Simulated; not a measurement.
What PBE and r²SCAN cost for Rb2Zn5Sb4

The system is a periodic cell of composition Rb2Zn5Sb4. A relaxation of cell and atoms at the r²SCAN level (22 atoms, 4×4×2 k mesh) finished in 1.8 min, on 6 threads of an AMD EPYC 9R14 (Zen 4). Every run below took under ten minutes.

Starting cell: 22 atoms, space group Cmcm, edges of 7.258, 7.258 and 12.451 Å, angles of 90°, 90° and 62.7°, 26.49 Å³ per atom. Relaxation of cell and atoms, computed with an electronic-structure code. Settings: plane waves to 500 eV with PAW (an earlier set); a 4×4×2 k mesh; no spin polarisation. r²SCAN took 1.8 min on 6 threads of an AMD EPYC 9R14 (Zen 4). Result: relaxed volume 26.72 Å³/atom, gap 0.28 eV.

Starting cell: 22 atoms, space group Cmcm, edges of 7.289, 7.289 and 12.482 Å, angles of 90°, 90° and 62.9°, 26.83 Å³ per atom. Relaxation of cell and atoms, run with an electronic-structure code. Settings: plane waves to 420 eV with PAW; a 6×6×4 k mesh; no spin polarisation. PBE took 8.1 min on 4 threads of an Arm Neoverse V1. Result: relaxed volume 27.85 Å³/atom, no gap.

The r²SCAN run was launched with:
    dft run input.yaml --threads 6 --pin off --max-ram 14336MiB --backend cpu --events-out ev --progress --plain --runs-dir out

Each time is the wall time of a single run on a host shared with other jobs, which makes it rough. The program was a development build of December 2026, and later builds may differ in speed. Gaps are read on the k mesh, which can miss the band edges. The results hold for the settings shown, and need not be converged.
